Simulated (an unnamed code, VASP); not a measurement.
# The cost of calculations on CdCP2

The system is a crystal of composition CdCP2. A run at the HSE06 level (4 atoms, 6×6×4 k mesh) took 64 s in the unnamed code, on 2 threads of an AMD EPYC 9R45 (Zen 5).

Cell: 4 atoms, space group P-4m2, edges of 3.305, 3.305 and 5.972 Å, angles of 90°, 16.31 Å³ per atom. Single points with forces and stress, run with the unnamed code. Settings: no spin polarisation.

| Method | Basis | k mesh | Gap (eV) | Pressure (GPa) | Largest force (eV/Å) | Wall time | Hardware | Notes |
| --- | --- | --- | --- | --- | --- | --- | --- | --- |
| PBE | PAW, 420 eV | 8×8×4 | none | 1.5 | 0.140 | 2.7 s | 2 threads, AMD EPYC 9R45 (Zen 5) | also bands on a path |
| r²SCAN | PAW, 500 eV | 6×6×4 | none | 0.1 | 0.161 | 7.0 s | 2 threads, Arm Neoverse V1 |  |
| HSE06 | PAW, 420 eV | 6×6×4 | none | −1.0 | 0.335 | 64 s | 2 threads, AMD EPYC 9R45 (Zen 5) | also bands on a path |
| PBE0 | PAW, 420 eV | 6×6×4 | none | −1.2 | 0.327 | 37 s | 2 threads, AMD EPYC 9R45 (Zen 5) |  |

No ratio to PBE is drawn for r²SCAN, HSE06 or PBE0, since the runs differ in hardware or settings.

Starting cell: 4 atoms, space group P-4m2, edges of 3.282, 3.282 and 6.124 Å, angles of 90°, 16.49 Å³ per atom. Relaxations of cell and atoms, computed with VASP 6.6.1. Settings: plane waves to 600 eV with PAW (C, Cd, P); an 8×8×4 k mesh; no spin polarisation.

| Method | Relaxed volume (Å³/atom) | Gap (eV) |
| --- | --- | --- |
| PBEsol | 16.57 | none |
| r²SCAN | 16.26 | none |

The cell relaxes to 16.26 Å³ per atom with r²SCAN, against 16.57 with PBEsol.

Starting cell: 4 atoms, space group P-4m2, edges of 3.305, 3.305 and 5.972 Å, angles of 90°, 16.31 Å³ per atom. Relaxation of cell and atoms, computed with the unnamed code. Further output: fields on a grid. Settings: plane waves to 420 eV with PAW; a 6×6×4 k mesh; no spin polarisation. HSE06 took 3.6 min on 2 threads of an AMD EPYC 9R45 (Zen 5). Result: relaxed volume 16.12 Å³/atom, no gap.

The HSE06 (single point) run was launched with `dft run input.yaml --threads 2 --pin off --max-ram 2211MiB --backend cpu --events-out ev --progress --plain --runs-dir out`.

Each time is the wall time of a single run on a host shared with other jobs, which makes it rough. The times of the unnamed code are those of a development build of December 2026. The results hold for the settings shown, and need not be converged.
